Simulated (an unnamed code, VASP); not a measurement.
# How long does PBE0 take for CsI?

The system is a crystal of composition CsI. A run at the PBE0 level (2 atoms, 1×1×1 k mesh) finished in 5.9 s in VASP, with 1 MPI rank on an AMD EPYC 7R13 (Zen 3).

Cell: 2 atoms, space group Fm-3m, edges of 5.557 Å, angles of 59.9°, 60.60 Å³ per atom. Single points, run with the unnamed code. Settings: a 6×6×6 k mesh; no spin polarisation. Each one ran with 1 thread of an Intel Xeon Platinum 8259CL (Cascade Lake).

| Method | Basis | Gap (eV) | Pressure (GPa) | Notes |
| --- | --- | --- | --- | --- |
| PBE | PAW, 420 eV | 3.87 | 0.0 | also forces, stress, bands on a path, DOS, Bader charges and populations |
| PBEsol | PAW, 420 eV | 3.76 | −0.7 | also forces, stress, bands on a path, DOS, Bader charges, populations and fields on a grid |
| r²SCAN | PAW, 500 eV | 4.42 | – | started from an earlier run; also analysis of states |

No ratio to PBE is drawn for r²SCAN, since the runs differ in settings.

Another cell: 2 atoms, space group R3m, edges of 4.570 Å, angles of 90°, 47.72 Å³ per atom. Single point with forces and stress, run with VASP 6.6.1. Settings: plane waves to 400 eV with PAW (Cs_sv, I); a 1×1×1 k mesh; no spin polarisation. PBE0 took 5.9 s with 1 MPI rank on an AMD EPYC 7R13 (Zen 3). Result: pressure 12.3 GPa, largest force 0.168 eV/Å.

The time of PBE0 includes a first step with PBE, which took 2.8 s.

Each step of the PBE0 run was launched with `mpirun -np 1 vasp_gam > vasp.out`.

Times are wall-clock times, each measured once on a host shared with other jobs, which makes it rough. The unnamed code was a development build of December 2026. Gaps are read on the k mesh, which can miss the band edges. The 1×1×1 mesh is coarse, and a denser one would cost more. Results belong to these settings; their convergence is not shown here.
